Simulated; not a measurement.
# The cost of calculations on LaB

The system is a crystal of composition LaB. A run at the HSE06 level (2 atoms, 6×6×6 k mesh) needed 27 s, on 2 threads of an Arm Neoverse V1. Every run below took under a minute.

Cell: 2 atoms, space group Fm-3m, edges of 4.010 Å, angles of 60°, 22.80 Å³ per atom. Single points with forces and stress, computed with an electronic-structure code. Settings: no spin polarisation. Each one ran with 2 threads of an Arm Neoverse V1.
- PBE (plane waves to 420 eV with PAW; 10×10×10 mesh): 0.90 s; no gap, pressure 0.0 GPa
- r²SCAN (plane waves to 500 eV with PAW; 10×10×10 mesh; also populations and fields on a grid): 2.9 s; no gap, pressure 1.0 GPa
- HSE06 (plane waves to 420 eV with PAW; 6×6×6 mesh; also populations and fields on a grid): 27 s; no gap, pressure 0.7 GPa

No ratio to PBE is drawn for r²SCAN or HSE06, since the runs differ in settings.

The HSE06 run was launched with `dft run input.yaml --threads 2 --pin off --max-ram 2662MiB --backend cpu --events-out ev --progress --plain --runs-dir out`.

Times are wall-clock times, each measured once on a host shared with other jobs, which makes it rough. The times of the program are those of a development build of December 2026. The results hold for the settings shown, and need not be converged.
